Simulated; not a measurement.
# Timings for C5H14NNbO3: PBE, RPA@PBE and more

C5H14NNbO3 has 24 atoms, and is taken here as neutral and with spin multiplicity 3, which need not be its ground state. A run at the RPA@PBE/def2-TZVP level (403 basis functions) needed 6.5 s, on one NVIDIA H100 GPU and 2 threads of an AMD EPYC 7R13 (Zen 3), building on an earlier run. Every run below took under ten seconds.

Neighbour distances include: Nb–O 1.91 Å, Nb–N 1.97 Å, C–O 1.39 Å, C–N 1.41 Å. Single points, run with an electronic-structure code. Settings: def2-TZVP (403 functions); unrestricted; no search from other starts; core potential; started from an earlier run. Each run used one NVIDIA H100 GPU and 2 threads of an AMD EPYC 7R13 (Zen 3).

| Method | Energy (hartree) | Correlation energy (hartree) | Wall time | Notes |
| --- | --- | --- | --- | --- |
| PBE-D4 | −536.08860 | – | 4.9 s | density fitting |
| r²SCAN-D4 | −536.40003 | – | 4.8 s | density fitting |
| PBE0-D4 | −536.06753 | – | 4.4 s | density fitting |
| r²SCAN0-D4 | −536.27980 | – | 6.5 s | density fitting |
| ωB97M-V | −536.31202 | – | 7.0 s | density fitting |
| B2PLYP | −536.12234 | – | 4.2 s | 9 frozen orbitals; density fitting |
| RPA@PBE | −536.35458 | −3.36199 | 6.5 s | 9 frozen orbitals |

No ratio to PBE-D4 is drawn for the higher levels, because of different settings or a start from an earlier run.

The RPA@PBE run was launched with `dft run in.yaml --threads 2 --pin off --events-out ev --progress --plain --max-ram 20480MiB --backend cuda --devices 0, --max-vram 18GiB`.

Each time is the wall time of a single run on a shared host, where other jobs can slow it. Other jobs may have used the GPU too. The times of the program are those of a development build of December 2026. Results belong to these settings; their convergence is not shown here.
